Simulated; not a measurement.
# Timings for InSiAsH5: HF and r²SCAN

InSiAsH5 has 8 atoms, and is taken here as neutral and with spin multiplicity 2. A run at the r²SCAN-D4/def2-SVP level (101 basis functions) needed 5.7 s, on 2 threads of an Arm Neoverse V2. Every run below took under ten seconds.

Neighbour distances: In–As 2.84 Å, Si–As 2.26 Å, Si–H 1.47 to 1.54 Å. No bond of normal length joins InSiAsH3, H and H, which come within 0.82 Å. Single points, computed with an electronic-structure code. Settings: unrestricted. Each run used 2 threads of an Arm Neoverse V2.

| Method | Basis | Energy (hartree) | Wall time | Notes |
| --- | --- | --- | --- | --- |
| r²SCAN-D4 | def2-SVP (101 functions) | −2718.14725 | 5.7 s | no search from other starts; core potential |
| HF | STO-3G (59 functions) | −8180.59119 | 7.2 s |  |

No cost ratio is given, since the runs differ in settings.

The r²SCAN-D4/def2-SVP run was launched with `dft run input.yaml --threads 2 --pin off --max-ram 4350MiB --events-out events.jsonl --progress --plain --runs-dir runs`.

Times are wall-clock times, each measured once on a host shared with other jobs, which makes it rough. The times of the program are those of a development build of December 2026. Unless noted, its times include a search for a lower state from other starts. The results hold for the settings shown, and need not be converged.
